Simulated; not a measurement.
# How long does PBE0 take for C14H18F6MnO6?

C14H18F6MnO6 has 45 atoms, and is taken here with a charge of +1 and with spin multiplicity 5, which need not be its ground state. A run at the PBE0-D4/def2-TZVP level (959 basis functions) took 17 s, on one NVIDIA H100 GPU and 2 threads of an AMD EPYC 7R13 (Zen 3).

Neighbour distances include: Mn–O 2.08 to 2.36 Å, C–F 1.35 to 1.36 Å, C–O 1.27 to 1.44 Å, C–C 1.40 to 1.54 Å. Single points, computed with an electronic-structure code. Settings: def2-TZVP (959 functions); unrestricted; no search from other starts; density fitting. Each run used one NVIDIA H100 GPU and 2 threads of an AMD EPYC 7R13 (Zen 3).

| Method | Energy (hartree) | Wall time | Notes |
| --- | --- | --- | --- |
| LDA | −2731.98552 | 9.0 s | started from an earlier run |
| PBE-D4 | −2744.38063 | 9.5 s | started from an earlier run |
| B97M-V | −2745.69643 | 22 s | started from an earlier run |
| r²SCAN-D4 | −2745.52802 | 14 s | started from an earlier run |
| PBE0-D4 | −2744.39722 | 17 s |  |
| r²SCAN0-D4 | −2745.25239 | 28 s | started from an earlier run |

No ratio to PBE-D4 is drawn for the higher levels, because of different settings or a start from an earlier run. ⟨S²⟩ of the unrestricted determinant reaches 6.36, against 6.00 for a pure spin state.

The PBE0-D4 run was launched with `dft run in.yaml --threads 2 --pin off --events-out ev --progress --plain --max-ram 31744MiB --backend cuda --devices 0, --max-vram 18GiB`.

Times are wall-clock times, each measured once on a host shared with other jobs, which makes it rough. Other jobs may have used the GPU too. The times of the program are those of a development build of December 2026. Results belong to these settings; their convergence is not shown here.
